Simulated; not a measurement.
# BSi3H6Cl at 2 levels of theory: results, times and hardware

BSi3H6Cl has 11 atoms, and is taken here as neutral and with spin multiplicity 1. A run at the CCSD(T)/def2-SVP level (116 basis functions) took 11 s, on 2 threads of an Intel Xeon Platinum 8259CL (Cascade Lake). Every run below took under a minute.

Neighbour distances include: Si–Cl 2.10 Å, Si–Si 2.30 Å, B–Si 2.03 to 2.43 Å, Si–H 1.49 Å. Single points, computed with an electronic-structure code. Hardware for each run: 2 threads of an Intel Xeon Platinum 8259CL (Cascade Lake).

| Method | Basis | Energy (hartree) | Correlation energy (hartree) | Wall time | Notes |
| --- | --- | --- | --- | --- | --- |
| MP2 | def2-TZVPP (283 functions) | −1355.17484 | −0.68376 | 13 s | 21 frozen orbitals |
| CCSD(T) | def2-SVP (116 functions) | −1354.62358 | −0.62440 | 11 s | 21 frozen orbitals |

No cost ratio is given, since the runs differ in settings.

The CCSD(T)/def2-SVP run was launched with `dft run input.yaml --threads 2 --pin off --max-ram 4350MiB --events-out events.jsonl --progress --plain --runs-dir runs`.

Times are wall-clock times, each measured once on a shared host, where other jobs can slow it. The times of the program are those of a development build of December 2026. Unless noted, its times include a search for a lower state from other starts. Results belong to these settings; their convergence is not shown here.
